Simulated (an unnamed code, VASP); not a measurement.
# How long does r²SCAN take for ZnGe3O4?

The system is a crystal of composition ZnGe3O4. A relaxation of cell and atoms at the r²SCAN+rVV10 level (8 atoms, 6×6×6 k mesh) finished in 21 min in VASP, with 1 MPI rank on an Intel Xeon.

Starting cell: 8 atoms, space group Pm-3m, edges of 4.607 Å, angles of 90°, 12.22 Å³ per atom. Relaxation of cell and atoms, computed with VASP 6.6.1. Settings: plane waves to 660 eV with PAW (Ge_d, O, Zn); a 6×6×6 k mesh; no spin polarisation. r²SCAN+rVV10 took 21 min with 1 MPI rank on an Intel Xeon. Result: relaxed volume 12.27 Å³/atom, no gap.

The time of r²SCAN+rVV10 includes a first relaxation with PBE, which took 4.7 min.

Starting cell: 8 atoms, space group Pm-3m, edges of 4.529 Å, angles of 90°, 11.61 Å³ per atom. Relaxation of cell and atoms, computed with the unnamed code. Settings: plane waves to 420 eV with PAW; a 6×6×6 k mesh; no spin polarisation; PBEsol. Result: relaxed volume 12.22 Å³/atom, no gap.

Each step of the r²SCAN+rVV10 run was launched with `mpirun -np 1 vasp_std > vasp.out`.

Times are wall-clock times, each measured once on a host shared with other jobs, which makes it rough. The unnamed code was a development build of December 2026. Results belong to these settings; their convergence is not shown here.
